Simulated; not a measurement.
# Timings for Cu16F: LDA, r²SCAN and more

The system is a supercell of composition Cu16F. A run at the r²SCAN level (17 atoms, 4×4×4 k mesh) took 25 s, on 8 threads of an AMD EPYC 9R45 (Zen 5).

Cell: 17 atoms, edges of 6.288 Å, angles of 109.5°, 11.26 Å³ per atom. Single points with forces, run with an electronic-structure code. Settings: a 4×4×4 k mesh; no spin polarisation. Each one ran with 8 threads of an AMD EPYC 9R45 (Zen 5).
- LDA (plane waves to 420 eV with PAW (an earlier set)): 12 s; no gap, largest force 0.177 eV/Å
- PBEsol (plane waves to 420 eV with PAW (an earlier set)): 12 s; no gap, largest force 0.069 eV/Å
- r²SCAN (plane waves to 500 eV with PAW (an earlier set)): 25 s; no gap, largest force 0.081 eV/Å

No ratio to LDA is drawn for r²SCAN, since the runs differ in settings.

The r²SCAN run was launched with `dft run input.yaml --threads 8 --pin off --max-ram 18841MiB --backend cpu --events-out ev --progress --plain --runs-dir out`.

Each time is the wall time of a single run on a shared host, where other jobs can slow it. The times of the program are those of a development build of December 2026. Results belong to these settings; their convergence is not shown here.
